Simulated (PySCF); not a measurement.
# Timings for C2H8BBrSi: PBE, B3LYP and more

C2H8BBrSi (SMILES CC([SiH3])BBr) has 13 atoms, and is taken here as neutral and with spin multiplicity 1. An NMR calculation at the B3LYP/pcSseg-1 level (156 basis functions) took 17 s in PySCF, on 1 thread of an Arm Neoverse V1. Every run below took under a minute.

Neighbour distances include: B–Br 1.92 Å, Si–C 1.91 Å, C–C 1.53 Å, B–C 1.54 Å. NMR calculations, run with PySCF 2.14.0 (with in-house routines). Settings: pcSseg-1 (156 functions); density fitting. Hardware for each run: 1 thread of an Arm Neoverse V1.
- LDA: 20 s; mean C shielding 153.8 ppm, mean H shielding 27.50 ppm, HOMO–LUMO gap 4.12 eV
- PBE: 24 s; mean C shielding 153.9 ppm, mean H shielding 27.95 ppm, HOMO–LUMO gap 4.24 eV
- B3LYP: 17 s; mean C shielding 154.7 ppm, mean H shielding 28.28 ppm, HOMO–LUMO gap 6.00 eV
- LC-ωPBE: 30 s; mean C shielding 167.6 ppm, mean H shielding 28.24 ppm, HOMO–LUMO gap 11.33 eV
- PBE0: 16 s; mean C shielding 160.6 ppm, mean H shielding 28.10 ppm, HOMO–LUMO gap 6.42 eV

On like hardware and at like settings, PBE0 took about 0.70 times as long as PBE. A ratio under one can come from fewer iterations or a quieter host. No ratio to PBE is drawn for B3LYP, because of possibly different loads on the hosts.

Each time is the wall time of a single run on a shared host, where other jobs can slow it. Results belong to these settings; their convergence is not shown here.
